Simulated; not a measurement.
# Timings for SiSbNO: HF and r²SCAN

SiSbNO (SMILES [N]#[Sb]=[Si]=O) has 4 atoms, and is taken here as neutral and with spin multiplicity 1. A run at the r²SCAN-D4/def2-SVP level (72 basis functions) took 2.3 s, on 1 thread of an Intel Xeon at 2.5 GHz (Skylake/Cascade Lake). Every run below took under ten seconds.

Neighbour distances: Si–Sb 2.89 Å, Sb–N 1.77 Å, Si–O 1.50 Å. Single points, computed with an electronic-structure code. Each one ran with 1 thread of an Intel Xeon at 2.5 GHz (Skylake/Cascade Lake).
- r²SCAN-D4 (def2-SVP, 72 functions; no search from other starts; core potential): 2.3 s; energy −659.41916 hartree, HOMO–LUMO gap 2.71 eV
- HF (STO-3G, 46 functions): 2.2 s; energy −6664.37261 hartree

No cost ratio is given, since the runs differ in settings.

The r²SCAN-D4/def2-SVP run was launched with `dft run input.yaml --threads 1 --pin off --max-ram 2610MiB --events-out events.jsonl --progress --plain --runs-dir runs`.

Times are wall-clock times, each measured once on a shared host, where other jobs can slow it. The times of the program are those of a development build of December 2026. Unless noted, its times include a search for a lower state from other starts. The results hold for the settings shown, and need not be converged.
